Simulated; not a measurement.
# How long does PBE0 take for C4H4N2OS2?

C4H4N2OS2 (SMILES OCC(=S)c1ncns1) has 13 atoms, and is taken here as neutral and with spin multiplicity 3, which need not be its ground state. A run at the PBE0/def2-SVPD level (229 basis functions) finished in 23 s, on 4 threads of an Arm Neoverse V1. Every run below took under a minute.

Neighbour distances include: N–S 1.66 Å, C–S 1.64 to 1.74 Å, C–O 1.38 Å, C–N 1.32 to 1.35 Å. Single point, run with an electronic-structure code. Settings: def2-SVPD (229 functions); unrestricted. PBE0 took 23 s on 4 threads of an Arm Neoverse V1. Result: energy −1134.71586 hartree.

Another geometry was used too. Neighbour distances include: N–S 1.61 Å, C–S 1.64 to 1.76 Å, C–O 1.39 Å, C–N 1.31 to 1.33 Å. Single point, computed with an electronic-structure code. Settings: def2-SVP (154 functions); unrestricted; no search from other starts. r²SCAN-D4 took 6.6 s on 4 threads of an Arm Neoverse V1. Result: energy −1135.10654 hartree.

The PBE0/def2-SVPD run was launched with `dft run input.yaml --threads 4 --pin off --max-ram 7830MiB --events-out events.jsonl --progress --plain --runs-dir runs`.

Times are wall-clock times, each measured once on a shared host, where other jobs can slow it. The program was a development build of December 2026, and later builds may differ in speed. Unless noted, its times include a search for a lower state from other starts. The results hold for the settings shown, and need not be converged.
